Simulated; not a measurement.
# The cost of calculations on C5H12B2

C5H12B2 (SMILES BCC(C)=C(B)C) has 19 atoms, and is taken here as neutral and with spin multiplicity 1. A run at the r²SCAN-D4/def2-SVP level (158 basis functions) finished in 2.5 s, on 4 threads of an Arm Neoverse V1.

Neighbour distances: C–C 1.36 to 1.51 Å, B–C 1.53 to 1.59 Å, C–H 1.08 to 1.10 Å, B–H 1.17 Å. Single points, computed with an electronic-structure code. Each one ran with 4 threads of an Arm Neoverse V1.

| Method | Basis | Energy (hartree) | Wall time | Notes |
| --- | --- | --- | --- | --- |
| r²SCAN-D4 | def2-SVP (158 functions) | −247.04302 | 2.5 s | no search from other starts |
| HF | STO-3G (47 functions) | −242.70456 | 0.22 s |  |

No cost ratio is given, since the runs differ in settings.

The r²SCAN-D4/def2-SVP run was launched with `dft run input.yaml --threads 4 --pin off --max-ram 7830MiB --events-out events.jsonl --progress --plain --runs-dir runs`.

Each time is the wall time of a single run on a shared host, where other jobs can slow it. The program was a development build of December 2026, and later builds may differ in speed. Unless noted, its times include a search for a lower state from other starts. Results belong to these settings; their convergence is not shown here.
